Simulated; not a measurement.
# C2H2In: results and run times by method

C2H2In (SMILES [CH]1=[CH][In]1) has 5 atoms, and is taken here as neutral and with spin multiplicity 2. A run at the CCSD(T)/def2-SVP level (64 basis functions) needed 5.7 s, on 1 thread of an Arm Neoverse V1. Every run below took under a minute.

Neighbour distances: In–C 2.47 Å, C–C 1.27 Å, C–H 1.09 Å. Single points, run with an electronic-structure code. Settings: unrestricted; core potential. Hardware for each run: 1 thread of an Arm Neoverse V1.
- PBE0 (def2-TZVPD, 148 functions; also forces): 8.1 s; energy −267.38822 hartree, dipole 0.16 D
- MP2 (def2-TZVPP, 140 functions; 6 frozen orbitals): 12 s; energy −266.62993 hartree, correlation energy −0.58168 hartree
- CCSD(T) (def2-SVP, 64 functions; 6 frozen orbitals): 5.7 s; energy −266.32344 hartree, correlation energy −0.36908 hartree

No ratio to PBE0/def2-TZVPD is drawn for MP2/def2-TZVPP or CCSD(T)/def2-SVP, since the runs differ in settings.

Another geometry was used too. Neighbour distances: In–C 2.41 Å, C–C 1.29 Å, C–H 1.08 Å. Single point, run with an electronic-structure code. Settings: def2-SVP (64 functions); unrestricted; no search from other starts; core potential. r²SCAN-D4 took 3.3 s on 1 thread of an Arm Neoverse V1. Result: energy −267.41135 hartree.

The CCSD(T)/def2-SVP run was launched with `dft run input.yaml --threads 1 --pin off --max-ram 2610MiB --events-out events.jsonl --progress --plain --runs-dir runs`.

Each time is the wall time of a single run on a shared host, where other jobs can slow it. The program was a development build of December 2026, and later builds may differ in speed. Unless noted, its times include a search for a lower state from other starts. The results hold for the settings shown, and need not be converged.
